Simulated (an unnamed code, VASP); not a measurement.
# How long does r²SCAN take for MgB?

The system is a crystal of composition MgB. A run at the r²SCAN level (2 atoms, 13×13×13 k mesh) finished in 2.4 min in VASP, with 1 MPI rank on an AMD EPYC (Zen 3).

Starting cell: 2 atoms, space group Fm-3m, edges of 3.453 Å, angles of 60°, 14.56 Å³ per atom. Relaxation of cell and atoms, run with the unnamed code. Further output: fields on a grid. Settings: plane waves to 420 eV with PAW; a 20×20×20 k mesh; no spin polarisation; PBE. Result: relaxed volume 14.63 Å³/atom, no gap.

Another cell: 2 atoms, space group Fm-3m, edges of 3.050 Å, angles of 60°, 10.03 Å³ per atom. Single point, run with VASP 6.6.1. Settings: plane waves to 660 eV with PAW (B, Mg); a 13×13×13 k mesh; no spin polarisation. r²SCAN took 2.4 min with 1 MPI rank on an AMD EPYC (Zen 3). Result: no gap, pressure 53.6 GPa.

The time of r²SCAN includes a first step with PBE, which took 28 s.

Each step of the r²SCAN run was launched with `mpirun -np 1 vasp_std > vasp.out`.

Each time is the wall time of a single run on a host shared with other jobs, which makes it rough. The unnamed code was a development build of December 2026. The results hold for the settings shown, and need not be converged.
